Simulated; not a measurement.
# How long does r²SCAN take for C2H8AlFSi?

C2H8AlFSi (SMILES CC[SiH+][AlH2-][F]) has 13 atoms, and is taken here as neutral and with spin multiplicity 1. A run at the r²SCAN-D4/def2-SVP level (118 basis functions) finished in 4.5 s, on 2 threads of an Intel Xeon at 2.5 GHz (Skylake/Cascade Lake). Every run below took under ten seconds.

Neighbour distances include: Al–Si 2.52 Å, Al–F 1.67 Å, Si–C 1.92 Å, C–C 1.53 Å. Single points, computed with an electronic-structure code. Each run used 2 threads of an Intel Xeon at 2.5 GHz (Skylake/Cascade Lake).
- r²SCAN-D4 (def2-SVP, 118 functions; no search from other starts): 4.5 s; energy −712.33384 hartree
- HF (STO-3G, 41 functions): 0.58 s; energy −702.09690 hartree

No ratio is drawn from the two times, since the runs differ in settings.

The r²SCAN-D4/def2-SVP run was launched with `dft run input.yaml --threads 2 --pin off --max-ram 4350MiB --events-out events.jsonl --progress --plain --runs-dir runs`.

Each time is the wall time of a single run on a host shared with other jobs, which makes it rough. The program was a development build of December 2026, and later builds may differ in speed. Unless noted, its times include a search for a lower state from other starts. The results hold for the settings shown, and need not be converged.
